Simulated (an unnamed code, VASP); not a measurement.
# How long does HSE06 take for CaCrO3?

The system is a crystal of composition CaCrO3. A run at the HSE06 level (5 atoms, 3×3×3 k mesh) took 70 min in VASP, with 1 MPI rank on an Intel Xeon Platinum 8375C (Ice Lake).

Cell: 5 atoms, space group Pm-3m, edges of 3.780 Å, angles of 90°, 10.80 Å³ per atom. Single points with forces, stress, bands on a path, DOS, Bader charges, populations and fields on a grid, computed with the unnamed code. Settings: a 10×10×10 k mesh; spin-polarised. Each run used 1 thread of an AMD EPYC 7R43 (Zen 3).
- PBE (plane waves to 420 eV with PAW; started from an earlier run): no gap, pressure 0.0 GPa, net moment 1.99 μB
- PBEsol (plane waves to 420 eV with PAW): no gap, pressure −7.2 GPa, net moment 1.94 μB
- r²SCAN (plane waves to 500 eV with PAW): no gap, pressure −4.4 GPa, net moment 2.00 μB

No ratio to PBE is drawn for r²SCAN, since the runs differ in settings.

Another cell: 5 atoms, space group Pm-3m, edges of 3.966 Å, angles of 90°, 12.48 Å³ per atom. Single point with populations, run with VASP 6.6.1. Settings: plane waves to 520 eV with PAW (Ca_sv, Cr_pv, O); a 3×3×3 k mesh; spin-polarised. HSE06 took 70 min with 1 MPI rank on an Intel Xeon Platinum 8375C (Ice Lake). Result: no gap, pressure −22.7 GPa, net moment 2.00 μB.

The time of HSE06 includes a first step with PBE, which took 26 s.

Each step of the HSE06 run was launched with `mpirun -np 1 vasp_std > vasp.out`.

Each time is the wall time of a single run on a host shared with other jobs, which makes it rough. The unnamed code was a development build of December 2026. The 3×3×3 mesh is coarse, and a denser one would cost more. Some runs may not have reached the lowest state. Results belong to these settings; their convergence is not shown here.
